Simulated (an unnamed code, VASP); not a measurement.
# BeSnP2: results and run times by method

The system is a crystal of composition BeSnP2. A run at the G₀W₀@PBE level (4 atoms, 6×6×2 k mesh) finished in 18 min in VASP, with 1 MPI rank on an Intel Xeon.

Cell: 4 atoms, space group P3m1, edges of 3.818, 3.818 and 6.366 Å, angles of 90°, 90° and 120°, 20.09 Å³ per atom. Single points, computed with VASP 6.6.1. Settings: no spin polarisation.

| Method | Basis | k mesh | Gap (eV) | Pressure (GPa) | Largest force (eV/Å) | Wall time | Hardware | Notes |
| --- | --- | --- | --- | --- | --- | --- | --- | --- |
| PBE | PAW (Be, P, Sn_d), 600 eV | 6×6×2 | 0.67 | 1.2 | 0.279 | 23 s | 1 MPI rank, AMD EPYC (Zen 5) | also forces and stress |
| r²SCAN | PAW (Be, P, Sn_d), 660 eV | 6×6×2 | 1.03 | 0.0 | 0.038 | 95 s | 1 MPI rank, AMD EPYC (Zen 5) | also forces and stress |
| HSE06 | PAW (Be, P, Sn_d), 520 eV | 6×6×2 | 1.44 | −0.9 | 0.091 | 28 min | 1 MPI rank, Intel Xeon | also forces and stress |
| HSE06 | PAW (Be, P, Sn_d), 520 eV | 6×6×4 | 1.40 | −0.9 | 0.091 | 71 min | 1 MPI rank, Intel Xeon | also forces and stress |
| G₀W₀@LDA | PAW (Be_GW, P_GW, Sn_d_GW), 500 eV | 6×6×2 | 1.25 | – | – | 15 min | 1 MPI rank, Intel Xeon | 119 bands; screening to 60 eV; PRECFOCK = Fast |
| G₀W₀@PBE | PAW (Be_GW, P_GW, Sn_d_GW), 500 eV | 6×6×2 | 1.33 | – | – | 18 min | 1 MPI rank, Intel Xeon | 143 bands; screening to 80 eV; PRECFOCK = Fast |

No ratio to PBE is drawn for the higher levels, since the runs differ in hardware or settings. The 1.25 eV of G₀W₀@LDA is a quasiparticle gap; its starting point has 0.51 eV. The times of r²SCAN, HSE06 (6×6×2 mesh) and HSE06 (6×6×4 mesh) include a first step with PBE, which took 27 s, 26 s and 19 s. Of the 18 min for G₀W₀@PBE, the GW step itself took 14 min.

The cell is the same as above. Single points, run with the unnamed code. Settings: no spin polarisation.

| Method | Basis | k mesh | Gap (eV) | Pressure (GPa) | Largest force (eV/Å) | Notes |
| --- | --- | --- | --- | --- | --- | --- |
| PBE | PAW, 420 eV | 12×12×4 | 0.66 | 1.2 | 0.303 | also forces, stress and bands on a path |
| r²SCAN | PAW, 500 eV | 6×6×4 | 0.99 | 0.0 | 0.008 | also forces and stress |
| HSE06 | PAW, 420 eV | 6×6×2 | 1.43 | −0.7 | 0.069 | also forces and stress |
| G₀W₀@PBE | PAW, 420 eV | 6×6×2 | 1.39 | – | – | 302 empty bands; screening to 140 eV; plasmon pole |

No ratio to PBE is drawn for r²SCAN, HSE06 or G₀W₀@PBE, since the runs differ in hardware and settings. The 1.39 eV of G₀W₀@PBE is a quasiparticle gap; its starting point has 0.66 eV.

Starting cell: 8 atoms, space group P3m1, edges of 3.785, 3.785 and 12.862 Å, angles of 90°, 90° and 120°, 19.95 Å³ per atom. Relaxation of cell and atoms, computed with the unnamed code. Further output: fields on a grid. Settings: plane waves to 500 eV with PAW; a 12×12×2 k mesh; no spin polarisation; r²SCAN+rVV10. Result: relaxed volume 20.19 Å³/atom, no gap.

Each step of the G₀W₀@PBE (VASP) run was launched with `mpirun -np 1 vasp_std > vasp.out`.

Each time is the wall time of a single run on a host shared with other jobs, which makes it rough. The unnamed code was a development build of December 2026. Gaps are read on the k mesh, which can miss the band edges. Results belong to these settings; their convergence is not shown here.
